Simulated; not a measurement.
# Timings for C4H9NS2: r²SCAN, CCSD(T) and more

C4H9NS2 (SMILES CN(C)C(S)=CS) has 16 atoms, and is taken here as neutral and with spin multiplicity 1. A run at the CCSD(T)/def2-SVP level (151 basis functions) took 1.8 min, on 2 threads of an Intel Xeon at 2.5 GHz (Skylake/Cascade Lake). Every run below took under five minutes.

Neighbour distances include: C–S 1.77 to 1.79 Å, C–N 1.38 to 1.45 Å, C–C 1.37 Å, S–H 1.36 Å. Single points, computed with an electronic-structure code. Each run used 2 threads of an Intel Xeon at 2.5 GHz (Skylake/Cascade Lake).

| Method | Basis | Energy (hartree) | Correlation energy (hartree) | Wall time | Notes |
| --- | --- | --- | --- | --- | --- |
| MP2 | def2-TZVPP (365 functions) | −1007.52202 | −1.24855 | 53 s | 15 frozen orbitals |
| CCSD(T) | def2-SVP (151 functions) | −1006.87254 | −1.10725 | 1.8 min | 15 frozen orbitals |

No cost ratio is given, since the runs differ in settings.

Another geometry was used too. Neighbour distances include: C–S 1.75 to 1.81 Å, C–N 1.40 to 1.45 Å, C–C 1.33 Å, S–H 1.33 Å. Single point, computed with an electronic-structure code. Settings: def2-SVP (151 functions); no search from other starts. r²SCAN-D4 took 7.2 s on 2 threads of an Intel Xeon at 2.5 GHz (Skylake/Cascade Lake). Result: energy −1008.35484 hartree, HOMO–LUMO gap 4.33 eV.

The CCSD(T)/def2-SVP run was launched with `dft run input.yaml --threads 2 --pin off --max-ram 5220MiB --events-out events.jsonl --progress --plain --runs-dir runs`.

Times are wall-clock times, each measured once on a shared host, where other jobs can slow it. The times of the program are those of a development build of December 2026. Unless noted, its times include a search for a lower state from other starts. Results belong to these settings; their convergence is not shown here.
